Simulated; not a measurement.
# Timings for TiV: PBE and r²SCAN

The system is a crystal of composition TiV. A relaxation of cell and atoms at the r²SCAN level (2 atoms, 22×22×12 k mesh) needed 23 min, on 1 thread of an Arm Neoverse V1.

Starting cell: 2 atoms, space group Cmmm, edges of 2.703, 2.703 and 4.413 Å, angles of 90°, 90° and 109.2°, 15.23 Å³ per atom. Relaxations of cell and atoms, computed with an electronic-structure code. Settings: a 22×22×12 k mesh.
- PBE (plane waves to 420 eV with PAW; no spin polarisation): 55 s on 1 thread of an Intel Xeon 6975P-C (Granite Rapids); relaxed volume 15.19 Å³/atom, no gap
- r²SCAN (plane waves to 500 eV with PAW; spin-polarised; also populations and fields on a grid): 23 min on 1 thread of an Arm Neoverse V1; relaxed volume 15.68 Å³/atom, no gap, net moment 1.01 μB

No ratio is drawn from the two times, since the runs differ in hardware and settings.

The r²SCAN run was launched with `dft run input.yaml --threads 1 --pin off --max-ram 2560MiB --backend cpu --events-out ev --progress --plain --runs-dir out`.

Each time is the wall time of a single run on a host shared with other jobs, which makes it rough. The times of the program are those of a development build of December 2026. With spin, its times can include a search for a lower state. Some runs may not have reached the lowest state. Results belong to these settings; their convergence is not shown here.
